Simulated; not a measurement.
# Ba2HfS4 at 2 levels of theory: results, times and hardware

The system is a crystal of composition Ba2HfS4. A relaxation of cell and atoms at the r²SCAN+rVV10 level (7 atoms, 6×6×4 k mesh) took 2.7 min, on 2 threads of an AMD EPYC 7R13 (Zen 3). Every run below took under five minutes.

Starting cell: 7 atoms, space group C2/m, edges of 6.453, 6.453 and 8.119 Å, angles of 114.3°, 114.3° and 35.1°, 25.07 Å³ per atom. Relaxation of cell and atoms, computed with an electronic-structure code. Settings: plane waves to 500 eV with PAW; a 6×6×4 k mesh; no spin polarisation. r²SCAN+rVV10 took 2.7 min on 2 threads of an AMD EPYC 7R13 (Zen 3). Result: relaxed volume 25.72 Å³/atom, gap 0.85 eV.

Starting cell: 7 atoms, space group C2/m, edges of 7.883, 7.883 and 7.045 Å, angles of 116.4°, 116.4° and 29.9°, 27.71 Å³ per atom. Relaxation of cell and atoms, run with an electronic-structure code. Further output: fields on a grid. Settings: plane waves to 420 eV with PAW; a 6×6×4 k mesh; no spin polarisation. PBEsol took 2.7 min on 2 threads of an AMD EPYC 7R13 (Zen 3). Result: relaxed volume 25.07 Å³/atom, gap 0.35 eV.

The r²SCAN+rVV10 run was launched with `dft run input.yaml --threads 2 --pin off --max-ram 20275MiB --backend cpu --events-out ev --progress --plain --runs-dir out`.

Times are wall-clock times, each measured once on a host shared with other jobs, which makes it rough. The times of the program are those of a development build of December 2026. Gaps are read on the k mesh, which can miss the band edges. Results belong to these settings; their convergence is not shown here.
